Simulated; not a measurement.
# How long does MP2 take for AlSiPH7?

AlSiPH7 has 10 atoms, and is taken here as neutral and with spin multiplicity 2. A run at the MP2/def2-TZVPP level (224 basis functions) took 14 s, on 2 threads of an Intel Xeon Platinum 8259CL (Cascade Lake). Every run below took under a minute.

Neighbour distances include: Al–P 2.44 Å, Al–Si 2.58 Å, P–H 1.43 Å, Si–H 1.50 to 1.51 Å. Single points, run with an electronic-structure code. Settings: unrestricted. Hardware for each run: 2 threads of an Intel Xeon Platinum 8259CL (Cascade Lake).

| Method | Basis | Energy (hartree) | Correlation energy (hartree) | Wall time | Notes |
| --- | --- | --- | --- | --- | --- |
| MP2 | def2-TZVPP (224 functions) | −876.00926 | −0.37300 | 14 s | 15 frozen orbitals |
| CCSD(T) | def2-SVP (89 functions) | −875.70235 | −0.37347 | 11 s | 15 frozen orbitals |

No cost ratio is given, since the runs differ in settings.

Another geometry was used too. Neighbour distances include: Al–P 2.38 Å, Al–Si 2.53 Å, P–H 1.39 Å, Si–H 1.47 Å. Single point, computed with an electronic-structure code. Settings: def2-SVP (89 functions); unrestricted; no search from other starts. r²SCAN-D4 took 3.9 s on 2 threads of an Intel Xeon Platinum 8259CL (Cascade Lake). Result: energy −877.05270 hartree.

The MP2/def2-TZVPP run was launched with `dft run input.yaml --threads 2 --pin off --max-ram 4350MiB --events-out events.jsonl --progress --plain --runs-dir runs`.

Each time is the wall time of a single run on a host shared with other jobs, which makes it rough. The times of the program are those of a development build of December 2026. Unless noted, its times include a search for a lower state from other starts. Results belong to these settings; their convergence is not shown here.
